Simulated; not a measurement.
# Timings for LiAl3O: PBE and r²SCAN

The system is a crystal of composition LiAl3O. A run at the r²SCAN level (5 atoms, 12×12×4 k mesh) finished in 14 s, on 1 thread of an AMD EPYC 7R43 (Zen 3). Every run below took under five minutes.

Cell: 5 atoms, space group P3m1, edges of 2.894, 2.894 and 9.268 Å, angles of 90°, 90° and 120°, 13.44 Å³ per atom. Single points with forces and stress, computed with an electronic-structure code. Settings: a 12×12×4 k mesh; no spin polarisation. Each one ran with 1 thread of an AMD EPYC 7R43 (Zen 3).
- PBE (plane waves to 420 eV with PAW; also bands on a path, DOS, Bader charges, populations and fields on a grid): 64 s; no gap, pressure 0.0 GPa, largest force 0.009 eV/Å
- r²SCAN (plane waves to 500 eV with PAW): 14 s; no gap, pressure −3.1 GPa, largest force 0.232 eV/Å

No cost ratio is given, since the runs differ in settings.

The r²SCAN run was launched with `dft run input.yaml --threads 1 --pin off --max-ram 2560MiB --backend cpu --events-out ev --progress --plain --runs-dir out`.

Times are wall-clock times, each measured once on a host shared with other jobs, which makes it rough. The times of the program are those of a development build of December 2026. The results hold for the settings shown, and need not be converged.
